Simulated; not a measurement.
# AlPNH: results and run times by method

AlPNH has 4 atoms, and is taken here with a charge of +1 and with spin multiplicity 4, which need not be its ground state. A run at the CCSDT(Q)/cc-pVTZ level (112 basis functions) took 45 s, on one NVIDIA H100 GPU and 2 threads of an AMD EPYC 7R13 (Zen 3). Every run below took under a minute.

Neighbour distances: P–N 1.69 Å, Al–N 1.84 Å, N–H 1.02 Å. Single points, computed with an electronic-structure code.

| Method | Basis | Energy (hartree) | Correlation energy (hartree) | Wall time | Hardware | Notes |
| --- | --- | --- | --- | --- | --- | --- |
| PBE | cc-pVTZ (112 functions) | −638.46985 | – | 2.7 s | 1 × NVIDIA H100 + 2 threads, AMD EPYC 7R13 (Zen 3) | unrestricted |
| r²SCAN | cc-pVTZ (112 functions) | −638.74592 | – | 4.1 s | 1 × NVIDIA H100 + 2 threads, AMD EPYC 7R13 (Zen 3) | unrestricted; also forces |
| HF | cc-pVTZ (112 functions) | −637.44562 | – | 6.5 s | 1 thread, AMD EPYC 7R13 (Zen 3) | unrestricted |
| B3LYP | cc-pVTZ (112 functions) | −638.86128 | – | 4.3 s | 1 × NVIDIA H100 + 2 threads, AMD EPYC 7R13 (Zen 3) | unrestricted |
| BHLYP | cc-pVTZ (112 functions) | −638.79708 | – | 5.5 s | 1 × NVIDIA H100 + 2 threads, AMD EPYC 7R13 (Zen 3) | unrestricted |
| ωB97M-V | cc-pVTZ (112 functions) | −638.76948 | – | 6.0 s | 1 × NVIDIA H100 + 2 threads, AMD EPYC 7R13 (Zen 3) | unrestricted; also forces |
| B2PLYP | cc-pVTZ (112 functions) | −638.54747 | – | 6.0 s | 1 × NVIDIA H100 + 2 threads, AMD EPYC 7R13 (Zen 3) | 11 frozen orbitals; unrestricted |
| RPA@PBE | cc-pVTZ (112 functions) | −638.00821 | −0.60573 | 4.6 s | 1 × NVIDIA H100 + 2 threads, AMD EPYC 7R13 (Zen 3) | 11 frozen orbitals; unrestricted |
| MRCISD+Q(3,8) | 6-31G (37 functions) | −637.48826 | – | 21 s | 1 thread, Arm Neoverse V1 | frozen core; restricted open-shell |
| CCSD(T) | cc-pVTZ (112 functions) | −637.82343 | −0.37779 | 21 s | 1 × NVIDIA H100 + 2 threads, AMD EPYC 7R13 (Zen 3) | 11 frozen orbitals; unrestricted; also forces |
| CCSDT | STO-3G (24 functions) | −631.16232 | −0.11497 | 2.1 s | 1 thread, Arm Neoverse V1 | 11 frozen orbitals; restricted open-shell; scalar-relativistic |
| CCSDT(Q) | cc-pVTZ (112 functions) | −637.82602 | −0.38038 | 45 s | 1 × NVIDIA H100 + 2 threads, AMD EPYC 7R13 (Zen 3) | 11 frozen orbitals; unrestricted |

No ratio to PBE/cc-pVTZ is drawn for the higher levels, because of different hardware or settings or searches for a lower state. CCSDT(Q)/cc-pVTZ lies 2.59 millihartree below CCSD(T)/cc-pVTZ. The T1 diagnostic reaches 0.048, so coupled cluster is less dependable here than usual.

The CCSDT(Q)/cc-pVTZ run was launched with `dft run in.yaml --threads 2 --pin off --events-out ev --progress --plain --max-ram 24576MiB --backend cuda --devices 0, --max-vram 18GiB`.

Times are wall-clock times, each measured once on a host shared with other jobs, which makes it rough. Other jobs may have used the GPU too. The times of the program are those of a development build of December 2026. Unless noted, its times include a search for a lower state from other starts. Results belong to these settings; their convergence is not shown here.
